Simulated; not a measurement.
Si2H6O: results and run times by method

Si2H6O has 9 atoms, and is taken here with a charge of +1 and with spin multiplicity 2. A run at the CCSD(T)/def2-TZVPP level (199 basis functions) finished in 81 s, on 4 threads of an Arm Neoverse V2.

Neighbour distances: Si–O 1.63 Å, Si–H 1.48 to 1.49 Å. Single points, computed with an electronic-structure code. Settings: unrestricted. Each run used 4 threads of an Arm Neoverse V2.

Method     Basis                       Energy (hartree)  Correlation energy (hartree)  Wall time  Notes
PBE-D4     def2-TZVPP (199 functions)  −657.16326        –                             8.0 s
r²SCAN-D4  def2-TZVPP (199 functions)  −657.45887        –                             16 s
B3LYP-D4   def2-TZVPP (199 functions)  −657.60465        –                             13 s
PBE0-D4    def2-TZVPP (199 functions)  −657.21234        –                             9.5 s
ωB97M-V    def2-TZVPP (199 functions)  −657.44950        –                             26 s
B2PLYP     def2-TZVPP (199 functions)  −657.24204        –                             9.5 s      11 frozen orbitals
MP2        def2-QZVPP (377 functions)  −656.47066        −0.47124                      46 s       11 frozen orbitals
CCSD(T)    def2-TZVPP (199 functions)  −656.49935        −0.52323                      81 s       11 frozen orbitals

No ratio to PBE-D4/def2-TZVPP is drawn for the higher levels, because of different settings or searches for a lower state. The T1 diagnostic reaches 0.062, so coupled cluster is less dependable here than usual.

The CCSD(T)/def2-TZVPP run was launched with:
    dft run in.yaml --threads 4 --pin off --events-out ev --progress --plain --max-ram 10444MiB

Times are wall-clock times, each measured once on a host shared with other jobs, which makes it rough. The times of the program are those of a development build of December 2026. Unless noted, its times include a search for a lower state from other starts. Results belong to these settings; their convergence is not shown here.
